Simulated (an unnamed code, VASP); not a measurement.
# What PBE and r²SCAN cost for LaFe4P12

The system is a crystal of composition LaFe4P12. A run at the r²SCAN level (17 atoms, 5×5×5 k mesh) needed 37 min in VASP, with 1 MPI rank on an AMD EPYC 7R13 (Zen 3).

Starting cell: 17 atoms, space group Im-3, edges of 6.749 Å, angles of 109.5°, 13.92 Å³ per atom. Relaxation of cell and atoms, computed with the unnamed code. Settings: plane waves to 420 eV with PAW; a 6×6×6 k mesh; no spin polarisation; PBE. Result: relaxed volume 14.10 Å³/atom, no gap.

Another cell: 17 atoms, space group Im-3, edges of 6.782 Å, angles of 109.5°, 14.13 Å³ per atom. Single point with forces and stress, run with VASP 6.6.1. Settings: plane waves to 660 eV with PAW (Fe, La, P); a 5×5×5 k mesh; no spin polarisation. r²SCAN took 37 min with 1 MPI rank on an AMD EPYC 7R13 (Zen 3). Result: no gap, pressure −2.0 GPa, largest force 0.061 eV/Å.

The time of r²SCAN includes a first step with PBE, which took 9.2 min.

Each step of the r²SCAN run was launched with `mpirun -np 1 vasp_std > vasp.out`.

Times are wall-clock times, each measured once on a shared host, where other jobs can slow it. The unnamed code was a development build of December 2026. The results hold for the settings shown, and need not be converged.
